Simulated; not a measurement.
# Timings for C25H18O2S: PBE, PBE0 and more

C25H18O2S has 46 atoms, and is taken here with a charge of +1 and with spin multiplicity 2. A run at the PBE0-D4/def2-TZVP level (982 basis functions) took 42 s, on one NVIDIA H100 GPU and 2 threads of an AMD EPYC 7R13 (Zen 3). Every run below took under a minute.

Neighbour distances: C–S 1.78 to 1.84 Å, C–O 1.24 to 1.28 Å, C–C 1.39 to 1.52 Å, C–H 1.09 Å. No bond of normal length joins C7H5O2 and C18H13S, which come within 2.33 Å. Single points, computed with an electronic-structure code. Settings: def2-TZVP (982 functions); unrestricted; no search from other starts; density fitting. Each run used one NVIDIA H100 GPU and 2 threads of an AMD EPYC 7R13 (Zen 3).
- PBE-D4 (started from an earlier run): 26 s; energy −1510.78317 hartree
- BHLYP-D4 (started from an earlier run): 19 s; energy −1511.65047 hartree
- PBE0-D4: 42 s; energy −1510.86221 hartree

No ratio to PBE-D4 is drawn for BHLYP-D4 or PBE0-D4, because of different settings or a start from an earlier run.

The PBE0-D4 run was launched with `dft run in.yaml --threads 2 --pin off --events-out ev --progress --plain --max-ram 20480MiB --backend cuda --devices 0, --max-vram 18GiB`.

Times are wall-clock times, each measured once on a shared host, where other jobs can slow it. Other jobs may have used the GPU too. The program was a development build of December 2026, and later builds may differ in speed. Results belong to these settings; their convergence is not shown here.
